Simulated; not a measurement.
# Timings for Co2N: BLYP, r²SCAN and more

The system is a crystal of composition Co2N. A relaxation at fixed volume at the r²SCAN+rVV10 level (6 atoms, 6×6×8 k mesh) took 39 s, on 4 threads of an Intel Xeon 6975P-C (Granite Rapids), building on an earlier run. Every run below took under a minute.

Starting cell: 6 atoms, space group Pnnm, edges of 4.381, 4.558 and 2.859 Å, angles of 90°, 9.52 Å³ per atom. Relaxations at fixed volume, run with an electronic-structure code. Further output: populations. Settings: a 6×6×8 k mesh; spin-polarised; started from an earlier run. Each one ran with 4 threads of an Intel Xeon 6975P-C (Granite Rapids).

| Method | Basis | Gap (eV) | Net moment (μB) | Wall time |
| --- | --- | --- | --- | --- |
| BLYP-D3(BJ) | PAW, 420 eV | none | 0.00 | 18 s |
| RPBE-D4 | PAW, 420 eV | none | 0.60 | 22 s |
| r²SCAN+rVV10 | PAW, 500 eV | none | 1.54 | 39 s |

No ratio to BLYP-D3(BJ) is drawn for r²SCAN+rVV10, since the runs differ in settings.

The r²SCAN+rVV10 run was launched with `dft run input.yaml --threads 4 --pin off --max-ram 8192MiB --backend cpu --events-out ev --progress --plain --runs-dir out`.

Each time is the wall time of a single run on a host shared with other jobs, which makes it rough. The times of the program are those of a development build of December 2026. With spin, its times can include a search for a lower state. Some runs may not have reached the lowest state. The results hold for the settings shown, and need not be converged.
